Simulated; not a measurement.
# Timings for C5H4FOS: HF and r²SCAN

C5H4FOS (SMILES C=Cc1s[cH+]oc1F) has 12 atoms, and is taken here with a charge of +1 and with spin multiplicity 1. A run at the r²SCAN-D4/def2-SVP level (136 basis functions) finished in 2.2 s, on 4 threads of an Arm Neoverse V1. Every run below took under ten seconds.

Neighbour distances include: C–S 1.68 to 1.74 Å, C–F 1.30 Å, C–O 1.30 to 1.33 Å, C–C 1.33 to 1.44 Å. Single points, computed with an electronic-structure code. Hardware for each run: 4 threads of an Arm Neoverse V1.

| Method | Basis | Energy (hartree) | Wall time | Notes |
| --- | --- | --- | --- | --- |
| r²SCAN-D4 | def2-SVP (136 functions) | −765.24510 | 2.2 s | no search from other starts |
| HF | STO-3G (48 functions) | −754.16817 | 0.20 s |  |

No ratio is drawn from the two times, since the runs differ in settings.

The r²SCAN-D4/def2-SVP run was launched with `dft run input.yaml --threads 4 --pin off --max-ram 7830MiB --events-out events.jsonl --progress --plain --runs-dir runs`.

Each time is the wall time of a single run on a host shared with other jobs, which makes it rough. The times of the program are those of a development build of December 2026. Unless noted, its times include a search for a lower state from other starts. The results hold for the settings shown, and need not be converged.
